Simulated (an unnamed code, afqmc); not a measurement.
How long does CCSDT(Q) take for BGeH2?

BGeH2 has 4 atoms, and is taken here as neutral and with spin multiplicity 2. A run at the CCSDT(Q)/cc-pVTZ level (101 basis functions) finished in 11 s in the unnamed code, on one NVIDIA H100 GPU and 2 threads of an AMD EPYC 7R13 (Zen 3).

Neighbour distances: B–Ge 2.00 Å, B–H 1.20 Å. The geometry need not be a minimum. Single points, computed with the unnamed code.

Method          Basis                    Energy (hartree)  Correlation energy (hartree)  Dipole (D)  Wall time  Hardware                                            Notes
PBE             cc-pVTZ (101 functions)  −2102.65186       –                             –           12 s       1 thread, AMD EPYC 7R13 (Zen 3)                     unrestricted
r²SCAN          cc-pVTZ (101 functions)  −2102.98125       –                             0.57        12 s       1 thread, AMD EPYC 7R13 (Zen 3)                     unrestricted; also forces
HF              cc-pVTZ (101 functions)  −2101.19353       –                             –           9.5 s      1 thread, AMD EPYC 7R13 (Zen 3)                     unrestricted
B3LYP           cc-pVTZ (101 functions)  −2103.07107       –                             –           2.9 s      1 thread, AMD EPYC 7R13 (Zen 3)                     unrestricted
CAM-B3LYP       cc-pVTZ (101 functions)  −2103.11447       –                             –           5.0 s      1 thread, AMD EPYC 7R13 (Zen 3)                     unrestricted
r²SCAN0         cc-pVTZ (101 functions)  −2102.96207       –                             –           11 s       1 thread, AMD EPYC 7R13 (Zen 3)                     unrestricted
B2PLYP          cc-pVTZ (101 functions)  −2102.57235       –                             –           6.5 s      1 thread, AMD EPYC 7R13 (Zen 3)                     15 frozen orbitals; unrestricted
RPA@PBE         cc-pVTZ (101 functions)  −2101.52458       −0.36406                      –           15 s       1 thread, AMD EPYC 7R13 (Zen 3)                     15 frozen orbitals; unrestricted
SC-NEVPT2(3,3)  cc-pVDZ (51 functions)   −2101.25785       –                             –           2.6 s      1 thread, Arm Neoverse V2                           frozen core; restricted open-shell
CCSD(T)         6-31G (42 functions)     −2100.91033       −0.11200                      –           3.2 s      1 thread, Arm Neoverse V2                           15 frozen orbitals; unrestricted
CCSDT(Q)        cc-pVTZ (101 functions)  −2101.40760       −0.21710                      –           11 s       1 × NVIDIA H100 + 2 threads, AMD EPYC 7R13 (Zen 3)  15 frozen orbitals; restricted open-shell

No ratio to PBE/cc-pVTZ is drawn for the higher levels, because of different hardware or settings or searches for a lower state.

Another geometry was used too. Neighbour distances: B–Ge 1.93 Å, B–H 1.19 to 1.27 Å. Single point, run with afqmc (an in-house AFQMC program). Settings: cc-pVDZ (51 functions); unrestricted; 9 correlated electrons; integrals made beforehand. AFQMC/HF (phaseless, with the HF trial state; statistical error 1.60 millihartree) result: energy −2101.29188 hartree.

Another geometry was used too. Neighbour distances: B–Ge 1.57 Å, B–H 1.20 Å. The geometry need not be a minimum. Single points, computed with the unnamed code. Each one ran with 1 thread of an Arm Neoverse V2.

Method  Basis                      Energy (hartree)  Correlation energy (hartree)  Wall time  Notes
PBE     cc-pVDZ (51 functions)     −2102.47565       –                             4.2 s      unrestricted
MP2     def2-mTZVP (61 functions)  −2101.30207       −0.26814                      5.5 s      10 frozen orbitals; restricted open-shell

No cost ratio is given, since the runs differ in settings.

The CCSDT(Q)/cc-pVTZ run was launched with:
    dft run in.yaml --threads 2 --pin off --events-out ev --progress --plain --max-ram 15360MiB --backend cuda --devices 0, --max-vram 18GiB

Times are wall-clock times, each measured once on a shared host, where other jobs can slow it. Other jobs may have used the GPU too. The unnamed code was a development build of December 2026, and later builds may differ in speed. Unless noted, its times include a search for a lower state from other starts. The results hold for the settings shown, and need not be converged.
